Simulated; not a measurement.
What HF and r²SCAN cost for C2H8N2OSi

C2H8N2OSi (SMILES CN[SiH2]NC=O) has 14 atoms, and is taken here as neutral and with spin multiplicity 1. A run at the r²SCAN-D4/def2-SVP level (128 basis functions) needed 2.4 s, on 2 threads of an Intel Xeon at 2.7 GHz. Every run below took under ten seconds.

Neighbour distances include: Si–N 1.72 to 1.76 Å, C–O 1.21 Å, C–N 1.34 to 1.45 Å, Si–H 1.46 Å. Single points, run with an electronic-structure code. Each run used 2 threads of an Intel Xeon at 2.7 GHz.

Method     Basis                     Energy (hartree)  Wall time  Notes
r²SCAN-D4  def2-SVP (128 functions)  −554.83132        2.4 s      no search from other starts
HF         STO-3G (42 functions)     −546.40676        0.37 s

No ratio is drawn from the two times, since the runs differ in settings.

The r²SCAN-D4/def2-SVP run was launched with:
    dft run input.yaml --threads 2 --pin off --max-ram 4350MiB --events-out events.jsonl --progress --plain --runs-dir runs

Each time is the wall time of a single run on a host shared with other jobs, which makes it rough. The times of the program are those of a development build of December 2026. Unless noted, its times include a search for a lower state from other starts. Results belong to these settings; their convergence is not shown here.
